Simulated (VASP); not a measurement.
# The cost of calculations on Cs2RbCuF6

The system is a crystal of composition Cs2RbCuF6. A run at the HSE06 level (10 atoms, 2×2×2 k mesh) finished in 10 min in VASP, with 1 MPI rank on an AMD EPYC 7R13 (Zen 3).

Cell: 10 atoms, space group Fm-3m, edges of 6.554 Å, angles of 60°, 19.90 Å³ per atom. Single point with forces, stress, populations and fields on a grid, run with VASP 6.6.1. Settings: plane waves to 600 eV with PAW (Cs_sv, Cu, F, Rb_sv); a 4×4×4 k mesh; spin-polarised. PBE took 5.4 min with 1 MPI rank on an AMD EPYC 7R13 (Zen 3). Result: gap 1.15 eV, pressure 0.3 GPa, largest force 0.030 eV/Å, net moment 2.00 μB.

A busy host probably lengthened the run of PBE.

Another cell: 10 atoms, space group Fm-3m, edges of 6.596 Å, angles of 60°, 20.29 Å³ per atom. Single point with forces and stress, run with VASP 6.6.1. Settings: plane waves to 520 eV with PAW (Cs_sv, Cu, F, Rb_sv); a 2×2×2 k mesh; no spin polarisation. HSE06 (PRECFOCK = Fast) took 10 min with 1 MPI rank on an AMD EPYC 7R13 (Zen 3). Result: no gap, pressure −3.8 GPa, largest force 1.430 eV/Å.

The forces show that the atoms are well away from equilibrium. The time of HSE06 includes a first step with PBE, which took 50 s. A busy host probably lengthened the run of HSE06.

Each step of the HSE06 run was launched with `mpirun -np 1 vasp_std > vasp.out`.

Times are wall-clock times, each measured once on a host shared with other jobs, which makes it rough. Gaps are read on the k mesh, which can miss the band edges. The 2×2×2 mesh is coarse, and a denser one would cost more. The results hold for the settings shown, and need not be converged.
